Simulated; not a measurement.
# The cost of calculations on CH7BFNSi

CH7BFNSi (SMILES BN(C)[SiH2]F) has 12 atoms, and is taken here as neutral and with spin multiplicity 1. A run at the CCSD(T)/def2-TZVPP level (264 basis functions) finished in 2.9 min, on 4 threads of an Arm Neoverse V1.

Neighbour distances include: Si–F 1.60 Å, Si–N 1.73 Å, C–N 1.46 Å, B–N 1.40 Å. Single points, run with an electronic-structure code. Hardware for each run: 4 threads of an Arm Neoverse V1.

| Method | Basis | Energy (hartree) | Correlation energy (hartree) | HOMO–LUMO gap (eV) | Dipole (D) | Wall time | Notes |
| --- | --- | --- | --- | --- | --- | --- | --- |
| PBE-D4 | def2-TZVPP (264 functions) | −511.04937 | – | 5.86 | 1.44 | 2.6 s | also forces |
| r²SCAN-D4 | def2-TZVPP (264 functions) | −511.32384 | – | 6.46 | 1.43 | 5.0 s | also forces |
| PBE0-D4 | def2-TZVPP (264 functions) | −511.09963 | – | 8.09 | – | 2.9 s |  |
| ωB97M-V | def2-TZVPP (264 functions) | −511.35753 | – | 12.24 | 1.42 | 12 s | also forces |
| ωB97X-V | def2-TZVPP (264 functions) | −511.35391 | – | 12.59 | – | 8.0 s |  |
| B2PLYP | def2-TZVPP (264 functions) | −511.18622 | – | – | – | 5.5 s | 9 frozen orbitals |
| MP2 | def2-QZVPP (508 functions) | −510.61919 | −0.92646 | – | – | 24 s | 9 frozen orbitals |
| CCSD(T) | def2-TZVPP (264 functions) | −510.60830 | −0.93600 | – | – | 2.9 min | 9 frozen orbitals |

On like hardware and at like settings, r²SCAN-D4/def2-TZVPP took about 1.9 times as long as PBE-D4/def2-TZVPP, and ωB97M-V/def2-TZVPP about 4.4 times. No ratio to PBE-D4/def2-TZVPP is drawn for the other higher levels, since the runs differ in settings.

The CCSD(T)/def2-TZVPP run was launched with `dft run in.yaml --threads 4 --pin off --events-out ev --progress --plain --max-ram 10444MiB`.

Each time is the wall time of a single run on a shared host, where other jobs can slow it. The times of the program are those of a development build of December 2026. Unless noted, its times include a search for a lower state from other starts. The results hold for the settings shown, and need not be converged.
